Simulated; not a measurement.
# The cost of calculations on TiGe63

The system is a supercell of composition TiGe63 with a charge of −1 per cell. A run at the HSE06 level (64 atoms, 1×1×1 shifted k mesh) finished in 1.8 min, on one NVIDIA GB200 GPU and 8 threads of an Arm Neoverse V2. Every run below took under five minutes.

Cell: 64 atoms, edges of 11.351 Å, angles of 90°, 22.85 Å³ per atom. Single point with forces, populations and analysis of states, computed with an electronic-structure code. Settings: plane waves to 420 eV with PAW; a 1×1×1 shifted k mesh; spin-polarised; symmetry off. HSE06 took 1.8 min on one NVIDIA GB200 GPU and 8 threads of an Arm Neoverse V2. Result: largest force 0.382 eV/Å.

At one k point in this cell, the results of HSE06 may be off.

Starting cell: 64 atoms, edges of 11.351 Å, angles of 90°, 22.85 Å³ per atom. Its atoms' positions may differ from those above. Relaxation of the atoms, computed with an electronic-structure code. Further output: populations. Settings: plane waves to 420 eV with PAW; a 1×1×1 shifted k mesh; spin-polarised; symmetry off. PBEsol took 17 s on one NVIDIA GB200 GPU and 8 threads of an Arm Neoverse V2. Result: gap 0.06 eV, net moment 0.98 μB.

The HSE06 run was launched with `dft run in.yaml --threads 8 --pin off --max-ram 118750MiB --runs-dir r --events-out ev --progress --plain --backend cuda --devices 0, --max-vram 170GiB`.

Each time is the wall time of a single run on a host shared with other jobs, which makes it rough. Other jobs may have used the GPU too. The program was a development build of December 2026, and later builds may differ in speed. With spin, its times can include a search for a lower state. Gaps lie between the cell's highest filled and lowest empty level on the k mesh. The results hold for the settings shown, and need not be converged.
